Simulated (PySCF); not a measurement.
# The cost of calculations on C5H9FS2

C5H9FS2 (SMILES CC1SCC(F)CS1) has 17 atoms, and is taken here as neutral and with spin multiplicity 1. A run at the PBE0/def2-SVP level (165 basis functions) took 12 s in PySCF, on 1 thread of an Intel Xeon Platinum 8488C (Sapphire Rapids).

Neighbour distances: C–S 1.82 to 1.83 Å, C–F 1.38 Å, C–C 1.51 to 1.52 Å, C–H 1.09 to 1.10 Å. NMR calculation, computed with PySCF 2.14.0 (with in-house routines). Settings: pcSseg-1 (195 functions); density fitting; continuum solvent, chloroform. WP04 took 31 s on 1 thread of an Intel Xeon Platinum 8488C (Sapphire Rapids). Result: mean C shielding 124.4 ppm, mean H shielding 29.07 ppm, HOMO–LUMO gap 5.82 eV.

The geometry is the same as above. Single point, computed with PySCF 2.14.0 (with in-house routines). Settings: def2-SVP (165 functions); density fitting; continuum solvent, chloroform. PBE0 took 12 s on 1 thread of an Intel Xeon Platinum 8488C (Sapphire Rapids). Result: energy −1091.10853 hartree, HOMO–LUMO gap 6.96 eV, dipole 1.88 D.

Times are wall-clock times, each measured once on a host shared with other jobs, which makes it rough. The results hold for the settings shown, and need not be converged.
